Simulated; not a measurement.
# The cost of calculations on C6H15NbO3Se

C6H15NbO3Se has 26 atoms, and is taken here as neutral and with spin multiplicity 3, which need not be its ground state. A run at the PBE0-D4/def2-SVP level (264 basis functions) finished in 69 s, on 4 threads of an Arm Neoverse V2. Every run below took under five minutes.

Neighbour distances include: Nb–Se 2.31 Å, Nb–O 1.88 Å, C–O 1.41 Å, C–C 1.52 Å. Single points, run with an electronic-structure code. Settings: def2-SVP (264 functions); unrestricted; no search from other starts; core potential. Each run used 4 threads of an Arm Neoverse V2.

| Method | Energy (hartree) | Wall time | Notes |
| --- | --- | --- | --- |
| PBE-D4 | −2920.45266 | 74 s | started from an earlier run |
| r²SCAN-D4 | −2921.10795 | 86 s | started from an earlier run |
| PBE0-D4 | −2920.53112 | 69 s |  |

No ratio to PBE-D4 is drawn for r²SCAN-D4 or PBE0-D4, because of different settings or a start from an earlier run.

The PBE0-D4 run was launched with `dft run in.yaml --threads 4 --pin off --events-out ev --progress --plain --max-ram 6963MiB`.

Each time is the wall time of a single run on a host shared with other jobs, which makes it rough. The times of the program are those of a development build of December 2026. Results belong to these settings; their convergence is not shown here.
